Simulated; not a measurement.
# Timings for CdTe: PBE, r²SCAN and more

The system is a crystal of composition CdTe. A run at the r²SCAN level (8 atoms, 4×6×4 k mesh) finished in 3.4 min, on 1 thread of an Intel Xeon Platinum 8375C (Ice Lake), building on an earlier run.

Cell: 8 atoms, space group Pnma, edges of 8.610, 4.814 and 8.051 Å, angles of 90°, 41.72 Å³ per atom. Single points, run with an electronic-structure code. Settings: no spin polarisation.
- LDA (plane waves to 420 eV with PAW; 4×6×4 mesh; also forces, stress, bands on a path, DOS, Bader charges, populations and fields on a grid): 4.2 min on 1 thread of an Intel Xeon Platinum 8375C (Ice Lake); gap 0.55 eV, pressure −2.9 GPa, largest force 0.215 eV/Å
- PBE (plane waves to 420 eV with PAW; 2×4×2 mesh; also forces and stress): 4.3 s on 4 threads of an Arm Neoverse V2; gap 0.78 eV, pressure 0.0 GPa, largest force 0.016 eV/Å
- r²SCAN (plane waves to 500 eV with PAW; 4×6×4 mesh; started from an earlier run; also bands on a path): 3.4 min on 1 thread of an Intel Xeon Platinum 8375C (Ice Lake); gap 1.26 eV

No ratio to PBE is drawn for r²SCAN, since the runs differ in hardware and settings.

The r²SCAN run was launched with `dft run input.yaml --threads 1 --pin off --max-ram 2560MiB --backend cpu --events-out ev --progress --plain --runs-dir out`.

Times are wall-clock times, each measured once on a shared host, where other jobs can slow it. The times of the program are those of a development build of December 2026. Gaps are read on the k mesh, which can miss the band edges. Results belong to these settings; their convergence is not shown here.
